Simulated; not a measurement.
# How long does B97M-V take for C2H10InOP?

C2H10InOP has 15 atoms, and is taken here with a charge of −1 and with spin multiplicity 2. A run at the B97M-V/STO-3G level (61 basis functions) needed 92 s, on 4 threads of an Arm Neoverse V2. Every run below took under five minutes.

Neighbour distances include: In–P 2.85 Å, In–O 2.04 Å, In–C 2.15 Å, P–H 1.41 to 1.42 Å. Single points with forces, computed with an electronic-structure code. Settings: core potential. Each run used 4 threads of an Arm Neoverse V2.
- BLYP (def2-TZVPD, 303 functions; restricted open-shell): 18 s; energy −688.89206 hartree
- revPBE (def2-mTZVPP, 175 functions; unrestricted): 11 s; energy −688.89472 hartree

No cost ratio is given, since the runs differ in settings.

Another geometry was used too. Neighbour distances include: In–P 2.89 Å, In–O 2.15 Å, In–C 2.10 to 2.15 Å, P–H 1.47 to 1.69 Å. The geometry need not be a minimum. Single point, computed with an electronic-structure code. Settings: STO-3G (61 functions); restricted open-shell. B97M-V took 92 s on 4 threads of an Arm Neoverse V2. Result: energy −6177.17239 hartree.

The B97M-V/STO-3G run was launched with `dft run in.yaml --threads 4 --pin off --events-out ev --progress --plain --max-ram 11315MiB`.

Each time is the wall time of a single run on a shared host, where other jobs can slow it. The times of the program are those of a development build of December 2026. Unless noted, its times include a search for a lower state from other starts. The results hold for the settings shown, and need not be converged.
